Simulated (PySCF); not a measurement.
# Timings for CH4ClInO: PBE, PBE0 and more

CH4ClInO (SMILES C[O][InH][Cl]) has 8 atoms, and is taken here as neutral and with spin multiplicity 1. A run at the PBE0/def2-SVP level (92 basis functions) needed 35 s in PySCF, on 1 thread of an Arm Neoverse V1.

Neighbour distances include: In–Cl 2.33 Å, In–O 1.96 Å, C–O 1.41 Å, In–H 1.69 Å. Single points, run with PySCF 2.14.0. Each run used 1 thread of an Arm Neoverse V1.

| Method | Basis | Energy (hartree) | Correlation energy (hartree) | HOMO–LUMO gap (eV) | Dipole (D) | Wall time | Notes |
| --- | --- | --- | --- | --- | --- | --- | --- |
| BP86 | def2-SVPD (134 functions) | −766.04735 | – | 4.06 | 1.51 | 66 s | core potential; also forces |
| PBE | def2-SVPD (134 functions) | −765.56313 | – | 4.05 | 1.52 | 66 s | core potential; also forces |
| TPSS | def2-SVPD (134 functions) | −765.85398 | – | 4.30 | 1.52 | 2.1 min | core potential; also forces |
| HF | def2-SVP (92 functions) | −763.57244 | – | 12.60 | 1.57 | 8.4 s | core potential; also forces |
| PBE0 | def2-SVP (92 functions) | −765.58761 | – | 6.24 | 1.40 | 35 s | core potential; also forces |
| CCSD(T) | STO-3G (50 functions) | −6251.29820 | −0.16367 | – | – | 1.6 s | 25 frozen orbitals |

With matching settings and hardware, TPSS/def2-SVPD took about 1.9 times as long as PBE/def2-SVPD. No ratio to PBE/def2-SVPD is drawn for PBE0/def2-SVP or CCSD(T)/STO-3G, since the runs differ in settings.

The PBE0/def2-SVP run was launched with `OMP_NUM_THREADS=1 python run.py`.

Times are wall-clock times, each measured once on a host shared with other jobs, which makes it rough. The results hold for the settings shown, and need not be converged.
